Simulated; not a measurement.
Te3 at 9 levels of theory: results, times and hardware

Te3 has 3 atoms, and is taken here as neutral and with spin multiplicity 3, which need not be its ground state. A run at the RPA@PBE/def2-TZVP level (150 basis functions) took 6.5 s, on 4 threads of an Arm Neoverse V1, building on an earlier run. Every run below took under five minutes.

Neighbour distances: Te–Te 2.67 Å. Single points, run with an electronic-structure code. Settings: def2-TZVP (150 functions); unrestricted; no search from other starts; core potential; started from an earlier run. Hardware for each run: 4 threads of an Arm Neoverse V1.

Method      Energy (hartree)  Correlation energy (hartree)  Wall time  Notes
BLYP-D4     −803.98897        –                             2.4 s
PBE-D4      −804.11583        –                             2.6 s
r²SCAN-D4   −804.43753        –                             6.5 s
HF          −801.06011        –                             9.5 s
PBE0-D4     −804.15514        –                             10 s
r²SCANh-D4  −804.40073        –                             12 s
ωB97M-V     −804.02208        –                             1.9 min
MP2         −802.39067        −1.33056                      10 s       12 frozen orbitals
RPA@PBE     −802.71065        −1.71438                      6.5 s      12 frozen orbitals

No ratio to PBE-D4 is drawn for the higher levels, because of a start from an earlier run.

The RPA@PBE run was launched with:
    dft run in.yaml --threads 4 --pin off --events-out ev --progress --plain --max-ram 3916MiB

Times are wall-clock times, each measured once on a host shared with other jobs, which makes it rough. The times of the program are those of a development build of December 2026. The results hold for the settings shown, and need not be converged.
